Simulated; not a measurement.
C13H22N2 at 9 levels of theory: results, times and hardware

C13H22N2 (SMILES [C-]#[N+]CCCCCCCCCCCC#N) has 37 atoms, and is taken here as neutral and with spin multiplicity 1. A run at the CCSD(T)/def2-SVP level (320 basis functions) took 27 s, on one NVIDIA H100 GPU and 2 threads of an AMD EPYC 7R13 (Zen 3), building on an earlier run. Every run below took under a minute.

Neighbour distances: C–N 1.17 to 1.42 Å, C–C 1.46 to 1.54 Å, C–H 1.11 Å. Single points, run with an electronic-structure code. Settings: no search from other starts. Hardware for each run: one NVIDIA H100 GPU and 2 threads of an AMD EPYC 7R13 (Zen 3).

Method        Basis                      Energy (hartree)  Correlation energy (hartree)  HOMO–LUMO gap (eV)  Dipole (D)  Wall time  Notes
PBE-D4        def2-TZVP (597 functions)  −617.50113        –                             6.50                –           4.0 s      density fitting; started from an earlier run
r²SCAN-D4     def2-TZVP (597 functions)  −617.93179        –                             7.25                –           5.0 s      density fitting; started from an earlier run
HF            STO-3G (97 functions)      −606.56704        –                             19.86               –           3.1 s
CAM-B3LYP-D4  def2-TZVP (597 functions)  −617.98571        –                             11.56               –           7.5 s      density fitting; started from an earlier run
PBE0-D4       def2-TZVP (597 functions)  −617.57505        –                             9.16                4.01        6.0 s      density fitting; started from an earlier run; also forces
ωB97M-V       def2-TZVP (597 functions)  −618.01429        –                             13.15               –           6.5 s      density fitting; started from an earlier run
MP2           def2-TZVP (597 functions)  −616.68722        −2.50986                      –                   –           7.5 s      15 frozen orbitals; started from an earlier run
RPA@PBE       def2-TZVP (597 functions)  −618.13085        −4.09372                      –                   –           8.5 s      15 frozen orbitals; started from an earlier run
CCSD(T)       def2-SVP (320 functions)   −615.85856        −2.34572                      –                   –           27 s       15 frozen orbitals; started from an earlier run

No ratio to PBE-D4/def2-TZVP is drawn for the higher levels, because of different settings or a start from an earlier run.

The CCSD(T)/def2-SVP run was launched with:
    dft run in.yaml --threads 2 --pin off --events-out ev --progress --plain --max-ram 32768MiB --backend cuda --devices 0, --max-vram 18GiB

Each time is the wall time of a single run on a shared host, where other jobs can slow it. Other jobs may have used the GPU too. The program was a development build of December 2026, and later builds may differ in speed. The results hold for the settings shown, and need not be converged.
